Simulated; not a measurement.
# C3H4ClNSSi at 3 levels of theory: results, times and hardware

C3H4ClNSSi (SMILES [SiH3]c1csc(Cl)n1) has 11 atoms, and is taken here as neutral and with spin multiplicity 1. A run at the CCSD(T)/def2-SVP level (130 basis functions) finished in 10 s, on 2 threads of an Intel Xeon 6975P-C (Granite Rapids).

Neighbour distances include: C–Cl 1.72 Å, C–S 1.73 to 1.76 Å, Si–C 1.89 Å, C–N 1.30 to 1.39 Å. Single points, computed with an electronic-structure code. Each run used 2 threads of an Intel Xeon 6975P-C (Granite Rapids).
- MP2 (def2-TZVPP, 306 functions; 19 frozen orbitals): 11 s; energy −1317.56952 hartree, correlation energy −1.15801 hartree
- CCSD(T) (def2-SVP, 130 functions; 19 frozen orbitals): 10 s; energy −1316.82411 hartree, correlation energy −1.00849 hartree

No cost ratio is given, since the runs differ in settings.

Another geometry was used too. Neighbour distances include: C–Cl 1.69 Å, C–S 1.72 to 1.76 Å, Si–C 1.88 Å, C–N 1.28 to 1.36 Å. Single point, run with an electronic-structure code. Settings: def2-SVP (130 functions); no search from other starts. r²SCAN-D4 took 1.7 s on 2 threads of an Intel Xeon 6975P-C (Granite Rapids). Result: energy −1318.68091 hartree, HOMO–LUMO gap 4.54 eV.

The CCSD(T)/def2-SVP run was launched with `dft run input.yaml --threads 2 --pin off --max-ram 5220MiB --events-out events.jsonl --progress --plain --runs-dir runs`.

Times are wall-clock times, each measured once on a shared host, where other jobs can slow it. The program was a development build of December 2026, and later builds may differ in speed. Unless noted, its times include a search for a lower state from other starts. The results hold for the settings shown, and need not be converged.
